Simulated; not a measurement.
CH5Cl3Si2: results and run times by method

CH5Cl3Si2 (SMILES Cl[SiH2]C[SiH](Cl)Cl) has 11 atoms, and is taken here as neutral and with spin multiplicity 1. A run at the CCSD(T)/def2-TZVPP level (311 basis functions) finished in 10 s, on one NVIDIA H100 GPU and 2 threads of an AMD EPYC 7R13 (Zen 3). Every run below took under a minute.

Neighbour distances: Si–Cl 2.05 to 2.06 Å, Si–C 1.85 to 1.87 Å, Si–H 1.48 Å, C–H 1.09 to 1.10 Å. Single points, computed with an electronic-structure code. Each one ran with one NVIDIA H100 GPU and 2 threads of an AMD EPYC 7R13 (Zen 3).

Method     Basis                       Energy (hartree)  Correlation energy (hartree)  HOMO–LUMO gap (eV)  Dipole (D)  Wall time  Notes
LDA        def2-TZVPP (311 functions)  −1993.78506       –                             6.08                –           5.0 s
BLYP-D4    def2-TZVPP (311 functions)  −2000.93158       –                             6.30                –           2.1 s
B97M-V     def2-TZVPP (311 functions)  −2000.45557       –                             7.01                –           6.0 s
r²SCAN-D4  def2-TZVPP (311 functions)  −2000.79385       –                             6.94                0.57        4.7 s      also forces
HSE06-D4   def2-TZVPP (311 functions)  −2000.18123       –                             7.71                –           4.7 s
PBE0-D4    def2-TZVPP (311 functions)  −2000.22072       –                             8.48                –           5.5 s
ωB97X-V    def2-TZVPP (311 functions)  −2000.65259       –                             12.97               –           6.5 s
PBE-QIDH   def2-TZVPP (311 functions)  −1999.78970       –                             –                   –           4.6 s      26 frozen orbitals
MP2        def2-QZVPP (557 functions)  −1998.53323       −1.06969                      –                   –           6.0 s      26 frozen orbitals
RPA@PBE    def2-TZVPP (311 functions)  −1998.99219       −1.66391                      –                   –           4.4 s      26 frozen orbitals
CCSD(T)    def2-TZVPP (311 functions)  −1998.50985       −1.10441                      –                   –           10 s       26 frozen orbitals

No ratio to LDA/def2-TZVPP is drawn for the higher levels, because of different settings or a GPU on a shared host.

The CCSD(T)/def2-TZVPP run was launched with:
    dft run in.yaml --threads 2 --pin off --events-out ev --progress --plain --max-ram 32768MiB --backend cuda --devices 0, --max-vram 18GiB

Each time is the wall time of a single run on a shared host, where other jobs can slow it. Other jobs may have used the GPU too. The times of the program are those of a development build of December 2026. Unless noted, its times include a search for a lower state from other starts. The results hold for the settings shown, and need not be converged.
